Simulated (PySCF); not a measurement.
# How long does B3LYP take for C2H8BNO2?

C2H8BNO2 (SMILES COCOBN) has 14 atoms, and is taken here as neutral and with spin multiplicity 1. An NMR calculation at the B3LYP/pcSseg-1 level (142 basis functions) needed 21 s in PySCF, on 1 thread of an Arm Neoverse N1. Every run below took under a minute.

Neighbour distances include: C–O 1.37 to 1.40 Å, B–O 1.37 Å, B–N 1.41 Å, N–H 1.01 Å. NMR calculations, run with PySCF 2.14.0 (with in-house routines). Settings: pcSseg-1 (142 functions); density fitting.
- KT2: 31 s on 1 thread of an Arm Neoverse N1; mean C shielding 108.8 ppm, mean H shielding 27.48 ppm, HOMO–LUMO gap 6.65 eV
- PBE: 29 s on 1 thread of an Arm Neoverse N1; mean C shielding 103.9 ppm, mean H shielding 27.46 ppm, HOMO–LUMO gap 6.53 eV
- B3LYP: 21 s on 1 thread of an Arm Neoverse N1; mean C shielding 104.4 ppm, mean H shielding 27.75 ppm, HOMO–LUMO gap 8.40 eV
- PBE0: 9.8 s on 1 thread of an Arm Neoverse V2; mean C shielding 110.9 ppm, mean H shielding 27.64 ppm, HOMO–LUMO gap 9.02 eV

At the same numerical settings on the same kind of machine, B3LYP took about 0.73 times as long as PBE. A ratio under one can come from fewer iterations or a quieter host. No ratio to PBE is drawn for PBE0, since the runs differ in hardware.

Times are wall-clock times, each measured once on a host shared with other jobs, which makes it rough. Results belong to these settings; their convergence is not shown here.
